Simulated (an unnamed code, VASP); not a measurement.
# The cost of calculations on RbLa2

The system is a crystal of composition RbLa2. A run at the r²SCAN level (6 atoms, 7×7×7 k mesh) needed 49 min in VASP, with 1 MPI rank on an Intel Xeon.

Starting cell: 6 atoms, space group I4/mcm, edges of 7.122 Å, angles of 103.1°, 103.1° and 123.2°, 44.30 Å³ per atom. Relaxation of cell and atoms, computed with the unnamed code. Further output: fields on a grid. Settings: plane waves to 420 eV with PAW; an 8×8×8 k mesh; no spin polarisation; PBE. Result: relaxed volume 44.17 Å³/atom, no gap.

Another cell: 6 atoms, space group I4/mcm, edges of 6.784, 6.831 and 6.831 Å, angles of 104.3°, 119.8° and 60.2°, 39.76 Å³ per atom. Single point with forces, stress and fields on a grid, computed with VASP 6.6.1. Settings: plane waves to 550 eV with PAW (La, Rb_sv); a 7×7×7 k mesh; no spin polarisation. r²SCAN took 49 min with 1 MPI rank on an Intel Xeon. Result: no gap, pressure 1.4 GPa, largest force 0.956 eV/Å.

The forces show that the atoms are well away from equilibrium. The time of r²SCAN includes a first step with PBE, which took 9.0 min.

Each step of the r²SCAN run was launched with `mpirun -np 1 vasp_std > vasp.out`.

Each time is the wall time of a single run on a host shared with other jobs, which makes it rough. The results hold for the settings shown, and need not be converged.
